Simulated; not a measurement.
# What HF and r²SCAN cost for KInSiH4OCl

KInSiH4OCl has 9 atoms, and is taken here with a charge of +1 and with spin multiplicity 1. A run at the r²SCAN-D4/def2-SVP level (120 basis functions) took 2.7 s, on 2 threads of an Arm Neoverse V2. Every run below took under ten seconds.

Neighbour distances: In–Cl 2.58 Å, K–Cl 2.71 Å, Si–O 1.52 Å, Si–H 1.45 Å. No bond of normal length joins KInCl, SiH2O, H and H, which come within 0.81 Å. Single points, run with an electronic-structure code. Each run used 2 threads of an Arm Neoverse V2.

| Method | Basis | Energy (hartree) | Wall time | Notes |
| --- | --- | --- | --- | --- |
| r²SCAN-D4 | def2-SVP (120 functions) | −1616.85789 | 2.7 s | no search from other starts; core potential |
| HF | STO-3G (67 functions) | −7092.24211 | 0.64 s |  |

No cost ratio is given, since the runs differ in settings.

The r²SCAN-D4/def2-SVP run was launched with `dft run input.yaml --threads 2 --pin off --max-ram 4350MiB --events-out events.jsonl --progress --plain --runs-dir runs`.

Each time is the wall time of a single run on a host shared with other jobs, which makes it rough. The times of the program are those of a development build of December 2026. Unless noted, its times include a search for a lower state from other starts. The results hold for the settings shown, and need not be converged.
